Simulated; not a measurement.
# The cost of calculations on C4H4ClFO2

C4H4ClFO2 (SMILES O=C1CC(C(F)Cl)O1) has 12 atoms, and is taken here as neutral and with spin multiplicity 1. A run at the CCSD(T)/def2-SVP level (136 basis functions) needed 28 s, on 4 threads of an Arm Neoverse V1. Every run below took under a minute.

Neighbour distances include: C–Cl 1.79 Å, C–F 1.36 Å, C–O 1.18 to 1.45 Å, C–C 1.52 to 1.54 Å. Single points, computed with an electronic-structure code. Each one ran with 4 threads of an Arm Neoverse V1.
- MP2 (def2-TZVPP, 315 functions; 12 frozen orbitals): 7.5 s; energy −864.16174 hartree, correlation energy −1.54001 hartree
- CCSD(T) (def2-SVP, 136 functions; 12 frozen orbitals): 28 s; energy −863.27231 hartree, correlation energy −1.29123 hartree

No cost ratio is given, since the runs differ in settings.

Another geometry was used too. Neighbour distances include: C–Cl 1.78 Å, C–F 1.35 Å, C–O 1.18 to 1.44 Å, C–C 1.52 to 1.53 Å. Single point, computed with an electronic-structure code. Settings: def2-SVP (136 functions); no search from other starts. r²SCAN-D4 took 1.8 s on 4 threads of an Arm Neoverse V1. Result: energy −864.62481 hartree.

The CCSD(T)/def2-SVP run was launched with `dft run input.yaml --threads 4 --pin off --max-ram 7830MiB --events-out events.jsonl --progress --plain --runs-dir runs`.

Times are wall-clock times, each measured once on a host shared with other jobs, which makes it rough. The program was a development build of December 2026, and later builds may differ in speed. Unless noted, its times include a search for a lower state from other starts. The results hold for the settings shown, and need not be converged.
